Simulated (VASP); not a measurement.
# How long does r²SCAN take for Pt2PbBi?

The system is a crystal of composition Pt2PbBi. A run at the r²SCAN level (4 atoms, 7×7×5 k mesh) took 1.8 min in VASP, with 1 MPI rank on an AMD EPYC 9R45 (Zen 5).

Cell: 4 atoms, space group P-6m2, edges of 4.363, 4.363 and 5.524 Å, angles of 90°, 90° and 120°, 22.76 Å³ per atom. Single points with forces and stress, run with VASP 6.6.1. Settings: no spin polarisation.
- LDA (plane waves to 520 eV with PAW (Bi_d, Pb_d, Pt); 6×6×4 mesh; also fields on a grid): 20 s with 1 MPI rank on an Intel Xeon 6975P-C (Granite Rapids); no gap, pressure −4.8 GPa, largest force 0.063 eV/Å
- PBEsol (plane waves to 500 eV with PAW (Bi_d, Pb_d, Pt); 9×9×6 mesh; also fields on a grid): 76 s with 1 MPI rank on an AMD EPYC (Zen 5); no gap, pressure −2.3 GPa, largest force 0.044 eV/Å
- r²SCAN (plane waves to 520 eV with PAW (Bi_d, Pb_d, Pt); 7×7×5 mesh): 1.8 min with 1 MPI rank on an AMD EPYC 9R45 (Zen 5); no gap, pressure 0.0 GPa, largest force 0.013 eV/Å

No ratio to LDA is drawn for r²SCAN, since the runs differ in hardware and settings. The time of r²SCAN includes a first step with PBE, which took 22 s.

Each step of the r²SCAN run was launched with `mpirun -np 1 vasp_std > vasp.out`.

Times are wall-clock times, each measured once on a shared host, where other jobs can slow it. Results belong to these settings; their convergence is not shown here.
